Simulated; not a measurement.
# What HF and r²SCAN cost for C5H5NO2

C5H5NO2 (SMILES N#CC1(C=O)CCO1) has 13 atoms, and is taken here as neutral and with spin multiplicity 1. A run at the r²SCAN-D4/def2-SVP level (137 basis functions) finished in 2.1 s, on 2 threads of an Intel Xeon 6975P-C (Granite Rapids). Every run below took under ten seconds.

Neighbour distances: C–O 1.19 to 1.43 Å, C–N 1.14 Å, C–C 1.45 to 1.54 Å, C–H 1.09 to 1.10 Å. Single points, run with an electronic-structure code. Each run used 2 threads of an Intel Xeon 6975P-C (Granite Rapids).
- r²SCAN-D4 (def2-SVP, 137 functions; no search from other starts): 2.1 s; energy −398.13522 hartree, HOMO–LUMO gap 3.96 eV
- HF (STO-3G, 45 functions): 0.28 s; energy −391.29241 hartree

No cost ratio is given, since the runs differ in settings.

The r²SCAN-D4/def2-SVP run was launched with `dft run input.yaml --threads 2 --pin off --max-ram 5220MiB --events-out events.jsonl --progress --plain --runs-dir runs`.

Times are wall-clock times, each measured once on a shared host, where other jobs can slow it. The times of the program are those of a development build of December 2026. Unless noted, its times include a search for a lower state from other starts. The results hold for the settings shown, and need not be converged.
